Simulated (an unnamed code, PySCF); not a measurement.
How long does CCSD(T) take for C6H5BF2?

C6H5BF2 (SMILES FB(F)c1ccccc1) has 14 atoms, and is taken here as neutral and with spin multiplicity 1. A run at the CCSD(T)/def2-TZVPP level (349 basis functions) finished in 19 s in the unnamed code, on one NVIDIA H100 GPU and 2 threads of an AMD EPYC 7R13 (Zen 3).

Neighbour distances: B–F 1.32 Å, C–C 1.38 to 1.40 Å, B–C 1.54 Å, C–H 1.08 Å. Single points, run with the unnamed code. Each one ran with one NVIDIA H100 GPU and 2 threads of an AMD EPYC 7R13 (Zen 3).

Method     Basis                       Energy (hartree)  Correlation energy (hartree)  HOMO–LUMO gap (eV)  Dipole (D)  Wall time  Notes
BLYP-D4    def2-TZVPP (349 functions)  −456.41216        –                             4.35                –           2.0 s
revPBE-D4  def2-TZVPP (349 functions)  −456.40315        –                             4.41                –           2.0 s
B97M-V     def2-TZVPP (349 functions)  −456.46420        –                             4.75                –           2.7 s
r²SCAN-D4  def2-TZVPP (349 functions)  −456.27683        –                             4.73                2.40        2.7 s      also forces
HSE06-D4   def2-TZVPP (349 functions)  −455.98844        –                             5.46                –           2.9 s
LC-ωPBE    def2-TZVPP (349 functions)  −456.19439        –                             10.84               –           3.3 s
PBE0-D4    def2-TZVPP (349 functions)  −456.01187        –                             6.23                –           2.9 s
B2PLYP     def2-TZVPP (349 functions)  −456.17515        –                             –                   –           4.0 s      9 frozen orbitals
MP2        def2-QZVPP (663 functions)  −455.66595        −1.63309                      –                   –           7.0 s      9 frozen orbitals
RPA@PBE    def2-TZVPP (349 functions)  −456.28377        −2.35470                      –                   –           4.1 s      9 frozen orbitals
CCSD(T)    def2-TZVPP (349 functions)  −455.62514        −1.61147                      –                   –           19 s       9 frozen orbitals

No ratio to BLYP-D4/def2-TZVPP is drawn for the higher levels, because of different settings or a GPU on a shared host.

Neighbour distances: B–F 1.32 Å, C–C 1.38 to 1.40 Å, B–C 1.54 Å, C–H 1.08 Å. NMR calculations, computed with PySCF 2.14.0 (with in-house routines). Settings: pcSseg-2 (394 functions); density fitting. Hardware for each run: 2 threads of an AMD EPYC 9R45 (Zen 5).

Method  Mean C shielding (ppm)  Mean H shielding (ppm)  HOMO–LUMO gap (eV)
KT3     53.6                    23.85                   4.41
B97-2   46.9                    23.61                   5.95

The CCSD(T)/def2-TZVPP run was launched with:
    dft run in.yaml --threads 2 --pin off --events-out ev --progress --plain --max-ram 31744MiB --backend cuda --devices 0, --max-vram 18GiB

Times are wall-clock times, each measured once on a host shared with other jobs, which makes it rough. Other jobs may have used the GPU too. The unnamed code was a development build of December 2026, and later builds may differ in speed. Unless noted, its times include a search for a lower state from other starts. Results belong to these settings; their convergence is not shown here.
